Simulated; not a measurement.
C4H4F2O2S at 3 levels of theory: results, times and hardware

C4H4F2O2S (SMILES CSC(C(=O)O)=C(F)F) has 13 atoms, and is taken here as neutral and with spin multiplicity 1. A run at the CCSD(T)/def2-SVP level (150 basis functions) took 67 s, on 4 threads of an Arm Neoverse V1. Every run below took under five minutes.

Neighbour distances include: C–S 1.77 to 1.82 Å, C–F 1.30 to 1.31 Å, C–O 1.21 to 1.35 Å, C–C 1.36 to 1.49 Å. Single points, run with an electronic-structure code. Each one ran with 4 threads of an Arm Neoverse V1.

Method   Basis                       Energy (hartree)  Correlation energy (hartree)  Wall time  Notes
MP2      def2-TZVPP (346 functions)  −901.90442        −1.76763                      14 s       13 frozen orbitals
CCSD(T)  def2-SVP (150 functions)    −900.86193        −1.47204                      67 s       13 frozen orbitals

No ratio is drawn from the two times, since the runs differ in settings.

Another geometry was used too. Neighbour distances include: C–S 1.77 to 1.82 Å, C–F 1.32 Å, C–O 1.20 to 1.33 Å, C–C 1.34 to 1.49 Å. Single point, computed with an electronic-structure code. Settings: def2-SVP (150 functions); no search from other starts. r²SCAN-D4 took 2.3 s on 4 threads of an Arm Neoverse V1. Result: energy −902.36819 hartree.

The CCSD(T)/def2-SVP run was launched with:
    dft run input.yaml --threads 4 --pin off --max-ram 7830MiB --events-out events.jsonl --progress --plain --runs-dir runs

Times are wall-clock times, each measured once on a host shared with other jobs, which makes it rough. The times of the program are those of a development build of December 2026. Unless noted, its times include a search for a lower state from other starts. Results belong to these settings; their convergence is not shown here.
